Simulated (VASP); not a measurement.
# RbHSeO4: results and run times by method

The system is a periodic cell of composition RbHSeO4. A run at the r²SCAN level (21 atoms, 5×3×2 k mesh) needed 39 min in VASP, with 1 MPI rank on an Intel Xeon Platinum 8488C (Sapphire Rapids).

Cell: 21 atoms, space group P1, edges of 4.593, 7.500 and 10.522 Å, angles of 69.2°, 78° and 89.5°, 15.74 Å³ per atom. Single points with forces, stress and field gradients, computed with VASP 6.6.1. Settings: plane waves to 520 eV with PAW (H, O, Rb_sv, Se); a 5×3×2 k mesh; no spin polarisation.
- LDA: 6.7 min with 1 MPI rank on an AMD EPYC 7R13 (Zen 3); gap 3.72 eV, pressure −1.2 GPa, largest force 0.724 eV/Å
- r²SCAN: 39 min with 1 MPI rank on an Intel Xeon Platinum 8488C (Sapphire Rapids); gap 4.54 eV, pressure 0.2 GPa, largest force 0.082 eV/Å

No cost ratio is given, since the runs differ in hardware and settings. From LDA to r²SCAN the gap goes from 3.72 to 4.54 eV. The time of r²SCAN includes a first step with PBE, which took 5.5 min. A busy host probably lengthened the run of r²SCAN.

Each step of the r²SCAN run was launched with `mpirun -np 1 vasp_std > vasp.out`.

Times are wall-clock times, each measured once on a shared host, where other jobs can slow it. Gaps are read on the k mesh, which can miss the band edges. The results hold for the settings shown, and need not be converged.
